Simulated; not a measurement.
# How long does PBE0 take for SnNHO?

SnNHO (SMILES O[N]=[Sn]) has 4 atoms, and is taken here as neutral and with spin multiplicity 3, which need not be its ground state. A run at the PBE0/def2-TZVPD level (142 basis functions) finished in 20 s, on 1 thread of an Arm Neoverse V1. Every run below took under a minute.

Neighbour distances: Sn–N 2.12 Å, N–O 1.35 Å, O–H 0.97 Å. Single points, run with an electronic-structure code. Settings: unrestricted. Each one ran with 1 thread of an Arm Neoverse V1.

| Method | Basis | Energy (hartree) | Wall time | Notes |
| --- | --- | --- | --- | --- |
| r²SCAN-D4 | def2-SVP (59 functions) | −344.65682 | 3.9 s | no search from other starts; core potential |
| HF | STO-3G (38 functions) | −6091.34462 | 3.3 s |  |

No ratio is drawn from the two times, since the runs differ in settings.

Another geometry was used too. Neighbour distances: Sn–N 1.88 Å, N–O 1.32 Å, O–H 0.97 Å. Single point, computed with an electronic-structure code. Settings: def2-TZVPD (142 functions); unrestricted; core potential. PBE0 took 20 s on 1 thread of an Arm Neoverse V1. Result: energy −344.64633 hartree.

The PBE0/def2-TZVPD run was launched with `dft run input.yaml --threads 1 --pin off --max-ram 2610MiB --events-out events.jsonl --progress --plain --runs-dir runs`.

Each time is the wall time of a single run on a host shared with other jobs, which makes it rough. The program was a development build of December 2026, and later builds may differ in speed. Unless noted, its times include a search for a lower state from other starts. The results hold for the settings shown, and need not be converged.
